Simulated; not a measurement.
Ru3Rh at 2 levels of theory: results, times and hardware

The system is a crystal of composition Ru3Rh. A relaxation of cell and atoms at the r²SCAN level (4 atoms, 6×6×6 k mesh) took 29 s, on 1 thread of a virtual AMD Turin (Zen 5).

Starting cell: 4 atoms, space group Fm-3m, edges of 4.348 Å, angles of 60°, 14.53 Å³ per atom. Relaxations of cell and atoms, computed with an electronic-structure code. Settings: a 6×6×6 k mesh; no spin polarisation.

Method  Basis        Relaxed volume (Å³/atom)  Gap (eV)  Wall time  Hardware
PBE     PAW, 420 eV  14.29                     none      7.7 s      1 thread, Arm Neoverse V2
r²SCAN  PAW, 500 eV  13.96                     none      29 s       1 thread, virtual AMD Turin (Zen 5)

No ratio is drawn from the two times, since the runs differ in hardware and settings.

The r²SCAN run was launched with:
    dft run input.yaml --threads 1 --pin off --max-ram 3072MiB --backend cpu --events-out ev --progress --plain --runs-dir out

Each time is the wall time of a single run on a host shared with other jobs, which makes it rough. The program was a development build of December 2026, and later builds may differ in speed. The results hold for the settings shown, and need not be converged.
